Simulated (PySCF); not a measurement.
# The cost of calculations on SiH4Cl

SiH4Cl (SMILES [SiH3][ClH+]) has 6 atoms, and is taken here with a charge of +1 and with spin multiplicity 1. A run at the CCSD(T)/ma-def2-TZVP level (106 basis functions) took 22 s in PySCF, on 1 thread of an Arm Neoverse V1. Every run below took under a minute.

Neighbour distances: Si–Cl 2.32 Å, Cl–H 1.31 Å, Si–H 1.48 Å. Single points, computed with PySCF 2.14.0 (with in-house routines). Hardware for each run: 1 thread of an Arm Neoverse V1.

| Method | Basis | Energy (hartree) | Correlation energy (hartree) | HOMO–LUMO gap (eV) | Wall time | Notes |
| --- | --- | --- | --- | --- | --- | --- |
| HF | ma-def2-TZVP (106 functions) | −750.49830 | – | 15.49 | 0.44 s | density fitting |
| B3LYP-D3(BJ) | def2-TZVP (98 functions) | −751.85661 | – | 8.31 | 1.4 s | density fitting |
| MP2 | ma-def2-TZVP (106 functions) | −750.80204 | −0.30369 | – | 2.0 s | 10 frozen orbitals |
| CCSD(T) | ma-def2-TZVP (106 functions) | −750.85826 | −0.35992 | – | 22 s | 10 frozen orbitals |

No ratio to HF/ma-def2-TZVP is drawn for B3LYP-D3(BJ)/def2-TZVP, MP2/ma-def2-TZVP or CCSD(T)/ma-def2-TZVP, since the runs differ in settings. MP2/ma-def2-TZVP gives 84 % of the correlation energy of CCSD(T)/ma-def2-TZVP.

Times are wall-clock times, each measured once on a shared host, where other jobs can slow it. The results hold for the settings shown, and need not be converged.
